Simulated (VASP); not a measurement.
# How long does r²SCAN take for Sn3C2?

The system is a crystal of composition Sn3C2. A run at the r²SCAN level (10 atoms, 4×4×10 k mesh) finished in 34 min in VASP, with 1 MPI rank on an AMD EPYC (Zen 5).

Cell: 10 atoms, space group P4/mbm, edges of 8.078, 8.078 and 3.379 Å, angles of 90°, 22.05 Å³ per atom. Single points with forces and stress, run with VASP 6.6.1. Settings: a 4×4×10 k mesh; no spin polarisation. Hardware for each run: 1 MPI rank on an AMD EPYC (Zen 5).

| Method | Basis | Gap (eV) | Pressure (GPa) | Largest force (eV/Å) | Wall time | Notes |
| --- | --- | --- | --- | --- | --- | --- |
| PBE | PAW (C, Sn_d), 600 eV | none | 0.0 | 0.089 | 9.9 min | also fields on a grid |
| r²SCAN | PAW (C, Sn_d), 660 eV | none | −1.6 | 0.208 | 34 min |  |

No cost ratio is given, since the runs differ in settings. The time of r²SCAN includes a first step with PBE, which took 9.6 min.

Each step of the r²SCAN run was launched with `mpirun -np 1 vasp_std > vasp.out`.

Times are wall-clock times, each measured once on a host shared with other jobs, which makes it rough. The results hold for the settings shown, and need not be converged.
